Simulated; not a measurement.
# What LDA and CCSD(T) cost for C3H9O3Y

C3H9O3Y (SMILES C[O][Y]([O]C)[O]C) has 16 atoms, and is taken here as neutral and with spin multiplicity 1. A run at the CCSD(T)/def2-TZVPP level (368 basis functions) took 17 s, on one NVIDIA H100 GPU and 2 threads of an AMD EPYC 7R13 (Zen 3). Every run below took under a minute.

Neighbour distances: Y–O 2.03 Å, C–O 1.38 Å, C–H 1.10 Å. Single points, computed with an electronic-structure code. Settings: core potential. Hardware for each run: one NVIDIA H100 GPU and 2 threads of an AMD EPYC 7R13 (Zen 3).

| Method | Basis | Energy (hartree) | Correlation energy (hartree) | HOMO–LUMO gap (eV) | Dipole (D) | Wall time | Notes |
| --- | --- | --- | --- | --- | --- | --- | --- |
| LDA | def2-TZVPP (368 functions) | −381.17874 | – | 3.41 | – | 2.4 s |  |
| BLYP-D4 | def2-TZVPP (368 functions) | −383.92662 | – | 3.32 | – | 2.4 s |  |
| B97M-V | def2-TZVPP (368 functions) | −383.97753 | – | 3.95 | – | 6.0 s |  |
| r²SCAN-D4 | def2-TZVPP (368 functions) | −383.86689 | – | 4.18 | 0.03 | 4.5 s | also forces |
| HSE06-D4 | def2-TZVPP (368 functions) | −383.62042 | – | 4.92 | – | 3.4 s |  |
| LC-ωPBE | def2-TZVPP (368 functions) | −383.85219 | – | 10.34 | – | 2.8 s |  |
| PBE0-D4 | def2-TZVPP (368 functions) | −383.63999 | – | 5.69 | – | 3.7 s |  |
| PBE-QIDH | def2-TZVPP (368 functions) | −383.53446 | – | – | – | 3.0 s | 6 frozen orbitals |
| MP2 | def2-QZVPP (693 functions) | −383.29414 | −1.64324 | – | – | 5.0 s | 6 frozen orbitals |
| RPA@PBE | def2-TZVPP (368 functions) | −383.90743 | −2.36998 | – | – | 6.0 s | 6 frozen orbitals |
| CCSD(T) | def2-TZVPP (368 functions) | −383.22935 | −1.59967 | – | – | 17 s | 6 frozen orbitals |

No ratio to LDA/def2-TZVPP is drawn for the higher levels, because of different settings or a GPU on a shared host.

The CCSD(T)/def2-TZVPP run was launched with `dft run in.yaml --threads 2 --pin off --events-out ev --progress --plain --max-ram 22528MiB --backend cuda --devices 0, --max-vram 18GiB`.

Times are wall-clock times, each measured once on a shared host, where other jobs can slow it. Other jobs may have used the GPU too. The times of the program are those of a development build of December 2026. Unless noted, its times include a search for a lower state from other starts. Results belong to these settings; their convergence is not shown here.
